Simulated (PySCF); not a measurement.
# Timings for CH4BF2OP: PBE, B3LYP and more

CH4BF2OP (SMILES FC(F)OBP) has 10 atoms, and is taken here as neutral and with spin multiplicity 1. An NMR calculation at the B3LYP/pcSseg-2 level (279 basis functions) took 35 s in PySCF, on 1 thread of an Arm Neoverse V1.

Neighbour distances include: B–P 1.91 Å, C–F 1.33 to 1.34 Å, C–O 1.36 Å, B–O 1.36 Å. NMR calculations, computed with PySCF 2.14.0 (with in-house routines). Settings: pcSseg-2 (279 functions); density fitting. Hardware for each run: 1 thread of an Arm Neoverse V1.
- OPBE: 45 s; mean C shielding 59.7 ppm, mean H shielding 26.47 ppm, HOMO–LUMO gap 4.47 eV
- PBE: 44 s; mean C shielding 50.4 ppm, mean H shielding 26.42 ppm, HOMO–LUMO gap 4.35 eV
- B3LYP: 35 s; mean C shielding 53.8 ppm, mean H shielding 26.82 ppm, HOMO–LUMO gap 5.99 eV
- CAM-B3LYP: 48 s; mean C shielding 57.0 ppm, mean H shielding 26.78 ppm, HOMO–LUMO gap 8.78 eV
- PBE0: 35 s; mean C shielding 60.0 ppm, mean H shielding 26.63 ppm, HOMO–LUMO gap 6.41 eV

At the same numerical settings on the same kind of machine, PBE0 took about 0.80 times as long as PBE. A ratio under one can come from fewer iterations or a quieter host.

Each time is the wall time of a single run on a shared host, where other jobs can slow it. Results belong to these settings; their convergence is not shown here.
